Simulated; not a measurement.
# Timings for SnSi2H3O: r²SCAN, CCSD(T) and more

SnSi2H3O has 7 atoms, and is taken here with a charge of −1 and with spin multiplicity 1. A run at the CCSD(T)/def2-SVPD level (127 basis functions) needed 52 s, on 2 threads of an AMD EPYC (Zen 3). Every run below took under a minute.

Neighbour distances: Sn–Si 2.46 to 2.68 Å, Si–Si 2.56 Å, Si–O 1.73 to 1.74 Å, Si–H 1.52 Å. Single points, run with an electronic-structure code. Settings: core potential. Hardware for each run: 2 threads of an AMD EPYC (Zen 3).
- PBE0 (def2-TZVPD, 209 functions; also forces): 18 s; energy −870.16044 hartree, HOMO–LUMO gap 3.34 eV
- MP2 (def2-TZVPPD, 243 functions; 15 frozen orbitals): 31 s; energy −868.76838 hartree, correlation energy −0.81876 hartree
- CCSD(T) (def2-SVPD, 127 functions; 15 frozen orbitals): 52 s; energy −868.22369 hartree, correlation energy −0.57916 hartree

No ratio to PBE0/def2-TZVPD is drawn for MP2/def2-TZVPPD or CCSD(T)/def2-SVPD, since the runs differ in settings.

Another geometry was used too. Neighbour distances: Sn–Si 2.39 to 2.54 Å, Si–Si 2.69 Å, Si–O 1.65 to 1.67 Å, Si–H 1.48 Å. Single point, computed with an electronic-structure code. Settings: def2-SVPD (127 functions); no search from other starts; core potential. r²SCAN-D4 took 9.3 s on 2 threads of an AMD EPYC (Zen 3). Result: energy −870.15174 hartree.

The CCSD(T)/def2-SVPD run was launched with `dft run input.yaml --threads 2 --pin off --max-ram 4350MiB --events-out events.jsonl --progress --plain --runs-dir runs`.

Times are wall-clock times, each measured once on a shared host, where other jobs can slow it. The program was a development build of December 2026, and later builds may differ in speed. Unless noted, its times include a search for a lower state from other starts. The results hold for the settings shown, and need not be converged.
